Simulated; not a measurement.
# Timings for Ru2O6: PBE, CCSD(T) and more

Ru2O6 has 8 atoms, and is taken here as neutral and with spin multiplicity 1. A run at the CCSD(T)/def2-SVP level (146 basis functions) finished in 3.1 min, on 4 threads of an Arm Neoverse V2, building on an earlier run. Every run below took under five minutes.

Neighbour distances: Ru–Ru 2.53 Å, Ru–O 1.62 to 2.05 Å, O–O 1.33 to 1.40 Å. Single points, computed with an electronic-structure code. Settings: no search from other starts. Hardware for each run: 4 threads of an Arm Neoverse V2.

| Method | Basis | Energy (hartree) | Correlation energy (hartree) | HOMO–LUMO gap (eV) | Dipole (D) | Wall time | Notes |
| --- | --- | --- | --- | --- | --- | --- | --- |
| PBE-D4 | def2-TZVP (266 functions) | −640.87070 | – | 0.17 | 1.89 | 4.1 s | core potential; started from an earlier run; also forces |
| r²SCAN-D4 | def2-TZVP (266 functions) | −641.08190 | – | 0.42 | – | 7.5 s | core potential; started from an earlier run |
| HF | STO-3G (84 functions) | −9238.34393 | – | 9.03 | – | 1.9 s |  |
| CAM-B3LYP-D4 | def2-TZVP (266 functions) | −640.89419 | – | 5.16 | – | 10 s | core potential; started from an earlier run |
| LC-ωPBE | def2-TZVP (266 functions) | −640.84683 | – | 7.60 | – | 7.5 s | core potential; started from an earlier run |
| PBE0-D4 | def2-TZVP (266 functions) | −640.64841 | – | 2.62 | – | 8.5 s | core potential; started from an earlier run |
| PBE-QIDH | def2-TZVP (266 functions) | −640.34717 | – | – | – | 14 s | 6 frozen orbitals; core potential; started from an earlier run |
| MP2 | def2-TZVP (266 functions) | −639.79530 | −2.66776 | – | – | 36 s | 6 frozen orbitals; core potential; started from an earlier run |
| CCSD(T) | def2-SVP (146 functions) | −638.61733 | −2.14175 | – | – | 3.1 min | 6 frozen orbitals; core potential; started from an earlier run |

No ratio to PBE-D4/def2-TZVP is drawn for the higher levels, since the runs differ in settings. The T1 diagnostic reaches 0.054, so coupled cluster is less dependable here than usual.

The CCSD(T)/def2-SVP run was launched with `dft run in.yaml --threads 4 --pin off --events-out ev --progress --plain --max-ram 4787MiB`.

Times are wall-clock times, each measured once on a host shared with other jobs, which makes it rough. The times of the program are those of a development build of December 2026. Results belong to these settings; their convergence is not shown here.
